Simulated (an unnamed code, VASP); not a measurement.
The cost of calculations on Ba2TeS

The system is a crystal of composition Ba2TeS. A run at the G₀W₀@PBE level (4 atoms, 4×4×4 k mesh) finished in 16 min in the unnamed code, on 2 threads of an Arm Neoverse V1.

Cell: 4 atoms, space group R-3m, edges of 8.290 Å, angles of 33.3°, 38.23 Å³ per atom. Single points, computed with the unnamed code. Settings: no spin polarisation.

Method    Basis        k mesh  Gap (eV)  Pressure (GPa)  Largest force (eV/Å)  Wall time  Hardware                                                Notes
PBE       PAW, 420 eV  6×6×6   1.64      0.0             0.005                 4.1 s      2 threads, Arm Neoverse V2                              also forces, stress and bands on a path
PBEsol    PAW, 420 eV  4×4×4   1.54      −1.6            0.012                 1.2 s      4 threads, Intel Xeon Platinum 8488C (Sapphire Rapids)  also forces and stress
r²SCAN    PAW, 500 eV  6×6×6   1.97      0.0             0.003                 9.1 s      2 threads, Arm Neoverse V2                              also forces, stress and bands on a path
HSE06     PAW, 420 eV  4×4×4   2.37      −0.3            0.014                 42 s       4 threads, Intel Xeon Platinum 8488C (Sapphire Rapids)  also forces and stress
PBE0      PAW, 420 eV  4×4×4   3.03      −0.3            0.013                 4.1 min    2 threads, Arm Neoverse V1                              also forces, stress and bands on a path
G₀W₀@PBE  PAW, 420 eV  4×4×4   2.71      –               –                     16 min     2 threads, Arm Neoverse V1                              456 empty bands; screening to 120 eV; contour deformation

At the same numerical settings on the same kind of machine, HSE06 took about 34 times as long as PBEsol. No ratio to PBEsol is drawn for r²SCAN, PBE0 or G₀W₀@PBE, since the runs differ in hardware and settings. From PBEsol to HSE06 the gap goes from 1.54 to 2.37 eV. The 2.71 eV of G₀W₀@PBE is a quasiparticle gap; its starting point has 1.64 eV.

Starting cell: 4 atoms, space group R-3m, edges of 8.306 Å, angles of 33.2°, 38.29 Å³ per atom. Relaxation of cell and atoms, run with VASP 6.6.1. Settings: plane waves to 600 eV with PAW (Ba_sv, S, Te); a 6×6×6 k mesh; no spin polarisation; r²SCAN with 1 MPI rank on an Intel Xeon. Result: relaxed volume 38.69 Å³/atom, gap 1.92 eV.

The G₀W₀@PBE run was launched with:
    dft run input.yaml --threads 2 --pin off --max-ram 2211MiB --backend cpu --events-out ev --progress --plain --runs-dir out

Times are wall-clock times, each measured once on a shared host, where other jobs can slow it. The unnamed code was a development build of December 2026, and later builds may differ in speed. Gaps are read on the k mesh, which can miss the band edges. The results hold for the settings shown, and need not be converged.
